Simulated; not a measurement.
# CH5CdNS at 2 levels of theory: results, times and hardware

CH5CdNS has 9 atoms, and is taken here with a charge of −1 and with spin multiplicity 2. A run at the RPA@PBE0/def2-TZVP level (169 basis functions) took 28 s, on 4 threads of an Arm Neoverse V1.

Neighbour distances include: Cd–S 2.33 Å, Cd–N 2.01 Å, C–S 1.82 Å, N–H 1.01 Å. Single point, run with an electronic-structure code. Settings: def2-TZVP (169 functions); restricted open-shell; core potential. RPA@PBE0 (7 frozen orbitals) took 28 s on 4 threads of an Arm Neoverse V1. Result: energy −661.08587 hartree, correlation energy −1.48809 hartree.

Another geometry was used too. Neighbour distances include: Cd–S 2.34 Å, Cd–N 2.01 Å, C–S 1.83 Å, N–H 1.02 Å. Single point, run with an electronic-structure code. Settings: def2-TZVPD (205 functions); unrestricted; no search from other starts; core potential. PBE0 took 9.9 s on 2 threads of an Arm Neoverse V1. Result: energy −661.62146 hartree.

The RPA@PBE0/def2-TZVP run was launched with `dft run in.yaml --threads 4 --pin off --events-out ev --progress --plain --max-ram 10444MiB`.

Each time is the wall time of a single run on a shared host, where other jobs can slow it. The times of the program are those of a development build of December 2026. Unless noted, its times include a search for a lower state from other starts. The results hold for the settings shown, and need not be converged.
